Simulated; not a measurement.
# Timings for C3H10OSn: HF and r²SCAN

C3H10OSn has 15 atoms, and is taken here as neutral and with spin multiplicity 1. A run at the r²SCAN-D4/def2-SVP level (132 basis functions) needed 2.4 s, on 2 threads of an Intel Xeon at 2.7 GHz. Every run below took under ten seconds.

Neighbour distances include: Sn–O 2.52 Å, C–O 1.42 Å, C–C 1.52 to 1.53 Å, Sn–H 1.82 to 1.83 Å. Single points, run with an electronic-structure code. Each one ran with 2 threads of an Intel Xeon at 2.7 GHz.
- r²SCAN-D4 (def2-SVP, 132 functions; no search from other starts; core potential): 2.4 s; energy −409.64228 hartree
- HF (STO-3G, 57 functions): 0.79 s; energy −6155.11139 hartree

No cost ratio is given, since the runs differ in settings.

The r²SCAN-D4/def2-SVP run was launched with `dft run input.yaml --threads 2 --pin off --max-ram 4350MiB --events-out events.jsonl --progress --plain --runs-dir runs`.

Times are wall-clock times, each measured once on a host shared with other jobs, which makes it rough. The times of the program are those of a development build of December 2026. Unless noted, its times include a search for a lower state from other starts. Results belong to these settings; their convergence is not shown here.
